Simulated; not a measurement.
# What PBE and r²SCAN cost for Ge4S3

The system is a crystal of composition Ge4S3. A run at the r²SCAN level (14 atoms, 10×8×2 k mesh) finished in 6.3 min, on 1 thread of an Intel Xeon Platinum 8259CL (Cascade Lake). Every run below took under ten minutes.

Cell: 14 atoms, space group Pmm2, edges of 3.635, 3.987 and 26.517 Å, angles of 90°, 27.45 Å³ per atom. Single points with forces and stress, computed with an electronic-structure code. Settings: no spin polarisation. Hardware for each run: 1 thread of an Intel Xeon Platinum 8259CL (Cascade Lake).

| Method | Basis | k mesh | Gap (eV) | Pressure (GPa) | Largest force (eV/Å) | Wall time |
| --- | --- | --- | --- | --- | --- | --- |
| PBE | PAW, 420 eV | 6×6×1 | none | 0.0 | 0.344 | 42 s |
| r²SCAN | PAW, 500 eV | 10×8×2 | none | −2.2 | 0.301 | 6.3 min |

No cost ratio is given, since the runs differ in settings.

The r²SCAN run was launched with `dft run input.yaml --threads 1 --pin off --max-ram 2560MiB --backend cpu --events-out ev --progress --plain --runs-dir out`.

Each time is the wall time of a single run on a host shared with other jobs, which makes it rough. The program was a development build of December 2026, and later builds may differ in speed. The results hold for the settings shown, and need not be converged.
